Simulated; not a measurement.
# CH4F2SiSn at 2 levels of theory: results, times and hardware

CH4F2SiSn (SMILES [CH3][SnH]=[Si](F)F) has 9 atoms, and is taken here as neutral and with spin multiplicity 1. A run at the r²SCAN-D4/def2-SVP level (106 basis functions) needed 1.3 s, on 2 threads of an Intel Xeon 6975P-C (Granite Rapids). Every run below took under ten seconds.

Neighbour distances include: Sn–Si 2.87 Å, Sn–C 2.25 Å, Si–F 1.61 Å, Sn–H 1.92 Å. Single points, computed with an electronic-structure code. Each one ran with 2 threads of an Intel Xeon 6975P-C (Granite Rapids).

| Method | Basis | Energy (hartree) | HOMO–LUMO gap (eV) | Wall time | Notes |
| --- | --- | --- | --- | --- | --- |
| r²SCAN-D4 | def2-SVP (106 functions) | −743.68027 | 1.45 | 1.3 s | no search from other starts; core potential |
| HF | STO-3G (55 functions) | −6484.63714 | – | 0.38 s |  |

No ratio is drawn from the two times, since the runs differ in settings.

The r²SCAN-D4/def2-SVP run was launched with `dft run input.yaml --threads 2 --pin off --max-ram 4350MiB --events-out events.jsonl --progress --plain --runs-dir runs`.

Times are wall-clock times, each measured once on a host shared with other jobs, which makes it rough. The times of the program are those of a development build of December 2026. Unless noted, its times include a search for a lower state from other starts. The results hold for the settings shown, and need not be converged.
